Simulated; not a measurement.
# How long does CCSD(T) take for AlH2ClF2?

AlH2ClF2 has 6 atoms, and is taken here as neutral and with spin multiplicity 1. A run at the CCSD(T)/def2-TZVPP level (174 basis functions) took 43 s, on 2 threads of an Intel Xeon Platinum 8488C (Sapphire Rapids). Every run below took under a minute.

Neighbour distances: Al–Cl 2.07 Å, Al–F 1.64 Å, H–H 0.76 Å. No bond of normal length joins AlClF2 and H2, which come within 2.17 Å. Single points, run with an electronic-structure code. Each one ran with 2 threads of an Intel Xeon Platinum 8488C (Sapphire Rapids).

| Method | Basis | Energy (hartree) | Correlation energy (hartree) | HOMO–LUMO gap (eV) | Wall time | Notes |
| --- | --- | --- | --- | --- | --- | --- |
| BLYP-D4 | def2-TZVPP (174 functions) | −903.82690 | – | – | 2.0 s |  |
| PBE-D4 | def2-TZVPP (174 functions) | −903.31540 | – | – | 1.5 s |  |
| B97M-V | def2-TZVPP (174 functions) | −903.58373 | – | – | 7.0 s |  |
| r²SCAN-D4 | def2-TZVPP (174 functions) | −903.69990 | – | – | 3.3 s |  |
| HF | STO-3G (30 functions) | −890.95487 | – | – | 0.15 s |  |
| B3LYP-D4 | def2-TZVPP (174 functions) | −903.88240 | – | – | 2.6 s |  |
| PBE0-D4 | def2-TZVPP (174 functions) | −903.37624 | – | 9.19 | 2.4 s |  |
| ωB97M-V | def2-TZVPP (174 functions) | −903.74511 | – | – | 8.5 s |  |
| B2PLYP | def2-TZVPP (174 functions) | −903.48902 | – | – | 5.5 s | 12 frozen orbitals |
| MP2 | def2-QZVPP (314 functions) | −902.67983 | −0.86977 | – | 15 s | 12 frozen orbitals |
| RPA@PBE | def2-TZVPP (174 functions) | −902.95986 | −1.23227 | – | 4.2 s | 12 frozen orbitals |
| CCSD(T) | def2-TZVPP (174 functions) | −902.61896 | −0.83998 | – | 43 s | 12 frozen orbitals |

With matching settings and hardware, B2PLYP/def2-TZVPP took about 3.8 times as long as PBE-D4/def2-TZVPP, RPA@PBE/def2-TZVPP about 2.9 times and CCSD(T)/def2-TZVPP about 29 times. No ratio to PBE-D4/def2-TZVPP is drawn for MP2/def2-QZVPP, since the runs differ in settings.

The CCSD(T)/def2-TZVPP run was launched with `dft run in.yaml --threads 2 --pin off --events-out ev --progress --plain --max-ram 4352MiB`.

Times are wall-clock times, each measured once on a host shared with other jobs, which makes it rough. The times of the program are those of a development build of December 2026. Unless noted, its times include a search for a lower state from other starts. Results belong to these settings; their convergence is not shown here.
